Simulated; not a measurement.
# What HF and r²SCAN cost for CH3Al2F

CH3Al2F has 7 atoms, and is taken here as neutral and with spin multiplicity 1. A run at the r²SCAN-D4/def2-SVP level (79 basis functions) needed 2.7 s, on 1 thread of an Arm Neoverse V1.

Neighbour distances include: Al–Al 2.65 Å, Al–F 1.66 Å, Al–C 1.91 to 1.98 Å, Al–H 1.56 to 1.65 Å. Single points, run with an electronic-structure code. Each run used 1 thread of an Arm Neoverse V1.

| Method | Basis | Energy (hartree) | Wall time | Notes |
| --- | --- | --- | --- | --- |
| r²SCAN-D4 | def2-SVP (79 functions) | −624.20057 | 2.7 s | no search from other starts |
| HF | STO-3G (31 functions) | −615.07370 | 0.18 s |  |

No cost ratio is given, since the runs differ in settings.

The r²SCAN-D4/def2-SVP run was launched with `dft run input.yaml --threads 1 --pin off --max-ram 2610MiB --events-out events.jsonl --progress --plain --runs-dir runs`.

Times are wall-clock times, each measured once on a host shared with other jobs, which makes it rough. The times of the program are those of a development build of December 2026. Unless noted, its times include a search for a lower state from other starts. The results hold for the settings shown, and need not be converged.
